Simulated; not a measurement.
# ScSiH3 at 11 levels of theory: results, times and hardware

ScSiH3 has 5 atoms, and is taken here with a charge of +1 and with spin multiplicity 4, which need not be its ground state. A run at the CCSDT(Q)/def2-SVP level (64 basis functions) needed 57 s, on 1 thread of an AMD EPYC 9B45 (Zen 5). Every run below took under a minute.

Neighbour distances: Sc–Si 2.58 Å, Sc–H 2.15 Å, Si–H 1.47 to 1.53 Å. Single points, computed with an electronic-structure code. Each run used 1 thread of an AMD EPYC 9B45 (Zen 5).

| Method | Basis | Energy (hartree) | Correlation energy (hartree) | Wall time | Notes |
| --- | --- | --- | --- | --- | --- |
| PBE | def2-SVP (64 functions) | −1051.05257 | – | 12 s | unrestricted |
| r²SCAN | def2-SVP (64 functions) | −1051.38041 | – | 22 s | unrestricted; also forces |
| HF | def2-SVP (64 functions) | −1049.93862 | – | 2.4 s | unrestricted |
| B3LYP | def2-SVP (64 functions) | −1051.47029 | – | 8.0 s | unrestricted |
| CAM-B3LYP | def2-SVP (64 functions) | −1051.45679 | – | 4.9 s | unrestricted |
| r²SCANh | def2-SVP (64 functions) | −1051.37375 | – | 13 s | unrestricted |
| B2PLYP | def2-SVP (64 functions) | −1051.06028 | – | 9.0 s | 14 frozen orbitals; unrestricted |
| RPA@PBE | def2-SVP (64 functions) | −1050.19479 | −0.29127 | 13 s | 14 frozen orbitals; unrestricted |
| SC-NEVPT2(9,11) | def2-SVP (64 functions) | −1050.05709 | – | 33 s | frozen core; restricted open-shell |
| CCSD(T) | def2-mTZVP (64 functions) | −1050.43483 | −0.31826 | 6.0 s | 10 frozen orbitals; unrestricted |
| CCSDT(Q) | def2-SVP (64 functions) | −1050.08761 | −0.14899 | 57 s | 14 frozen orbitals; unrestricted |

No ratio to PBE/def2-SVP is drawn for the higher levels, because of different settings or searches for a lower state. The T1 diagnostic reaches 0.052, so coupled cluster is less dependable here than usual.

The CCSDT(Q)/def2-SVP run was launched with `dft run in.yaml --threads 1 --pin off --events-out ev --progress --plain --max-ram 2393MiB`.

Times are wall-clock times, each measured once on a shared host, where other jobs can slow it. The times of the program are those of a development build of December 2026. Unless noted, its times include a search for a lower state from other starts. Results belong to these settings; their convergence is not shown here.
